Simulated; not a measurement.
# The cost of calculations on Si2NH7OClF3

Si2NH7OClF3 has 15 atoms, and is taken here as neutral and with spin multiplicity 1. A run at the CCSD(T)/def2-TZVPP level (379 basis functions) finished in 15 s, on one NVIDIA H100 GPU and 4 threads of an AMD EPYC 7R13 (Zen 3). Every run below took under a minute.

Neighbour distances include: Si–Cl 2.02 Å, Si–F 1.57 to 1.58 Å, Si–O 1.65 Å, Si–N 1.71 Å. No bond of normal length joins SiNH2ClF2, SiH4O and HF, which come within 1.70 Å. The geometry need not be a minimum. Single points, run with an electronic-structure code.

| Method | Basis | Energy (hartree) | Correlation energy (hartree) | HOMO–LUMO gap (eV) | Wall time | Hardware | Notes |
| --- | --- | --- | --- | --- | --- | --- | --- |
| BLYP-D4 | def2-TZVPP (379 functions) | −1473.37982 | – | – | 7.5 s | 1 × NVIDIA H100 + 4 threads, AMD EPYC 7R13 (Zen 3) |  |
| PBE-D4 | def2-TZVPP (379 functions) | −1472.50521 | – | – | 4.5 s | 1 × NVIDIA H100 + 4 threads, AMD EPYC 7R13 (Zen 3) |  |
| B97M-V | def2-TZVPP (379 functions) | −1473.01612 | – | – | 10 s | 1 × NVIDIA H100 + 4 threads, AMD EPYC 7R13 (Zen 3) |  |
| r²SCAN-D4 | def2-TZVPP (379 functions) | −1473.15874 | – | – | 8.0 s | 1 × NVIDIA H100 + 4 threads, AMD EPYC 7R13 (Zen 3) |  |
| HF | STO-3G (59 functions) | −1451.64156 | – | – | 0.30 s | 4 threads, AMD EPYC 7R13 (Zen 3) |  |
| B3LYP-D4 | def2-TZVPP (379 functions) | −1473.50816 | – | – | 4.9 s | 1 × NVIDIA H100 + 4 threads, AMD EPYC 7R13 (Zen 3) |  |
| PBE0-D4 | def2-TZVPP (379 functions) | −1472.60501 | – | 8.77 | 7.5 s | 1 × NVIDIA H100 + 4 threads, AMD EPYC 7R13 (Zen 3) |  |
| ωB97M-V | def2-TZVPP (379 functions) | −1473.24193 | – | – | 4.5 s | 1 × NVIDIA H100 + 4 threads, AMD EPYC 7R13 (Zen 3) |  |
| PBE-QIDH | def2-TZVPP (379 functions) | −1472.30239 | – | – | 3.9 s | 1 × NVIDIA H100 + 4 threads, AMD EPYC 7R13 (Zen 3) | 20 frozen orbitals |
| MP2 | def2-QZVPP (705 functions) | −1471.47277 | −1.82317 | – | 6.5 s | 1 × NVIDIA H100 + 4 threads, AMD EPYC 7R13 (Zen 3) | 20 frozen orbitals |
| RPA@PBE | def2-TZVPP (379 functions) | −1472.11351 | −2.62224 | – | 3.5 s | 1 × NVIDIA H100 + 4 threads, AMD EPYC 7R13 (Zen 3) | 20 frozen orbitals |
| CCSD(T) | def2-TZVPP (379 functions) | −1471.37489 | −1.77741 | – | 15 s | 1 × NVIDIA H100 + 4 threads, AMD EPYC 7R13 (Zen 3) | 20 frozen orbitals |

No ratio to PBE-D4/def2-TZVPP is drawn for the higher levels, because of different settings or a GPU on a shared host.

The CCSD(T)/def2-TZVPP run was launched with `dft run in.yaml --threads 4 --pin off --events-out ev --progress --plain --max-ram 66560MiB --backend cuda --devices 0, --max-vram 37GiB`.

Each time is the wall time of a single run on a host shared with other jobs, which makes it rough. Other jobs may have used the GPU too. The program was a development build of December 2026, and later builds may differ in speed. Unless noted, its times include a search for a lower state from other starts. The results hold for the settings shown, and need not be converged.
